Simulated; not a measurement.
# What HF and r²SCAN cost for CH7MgNSn

CH7MgNSn has 11 atoms, and is taken here as neutral and with spin multiplicity 1. A run at the r²SCAN-D4/def2-SVP level (107 basis functions) finished in 2.3 s, on 2 threads of an Arm Neoverse V1. Every run below took under ten seconds.

Neighbour distances include: Mg–Sn 3.02 Å, Mg–N 2.17 Å, C–N 1.25 Å, Sn–H 1.86 to 2.06 Å. Single points, computed with an electronic-structure code. Hardware for each run: 2 threads of an Arm Neoverse V1.
- r²SCAN-D4 (def2-SVP, 107 functions; no search from other starts; core potential): 2.3 s; energy −511.24749 hartree
- HF (STO-3G, 53 functions): 0.42 s; energy −6255.49301 hartree

No ratio is drawn from the two times, since the runs differ in settings.

The r²SCAN-D4/def2-SVP run was launched with `dft run input.yaml --threads 2 --pin off --max-ram 4350MiB --events-out events.jsonl --progress --plain --runs-dir runs`.

Each time is the wall time of a single run on a shared host, where other jobs can slow it. The times of the program are those of a development build of December 2026. Unless noted, its times include a search for a lower state from other starts. The results hold for the settings shown, and need not be converged.
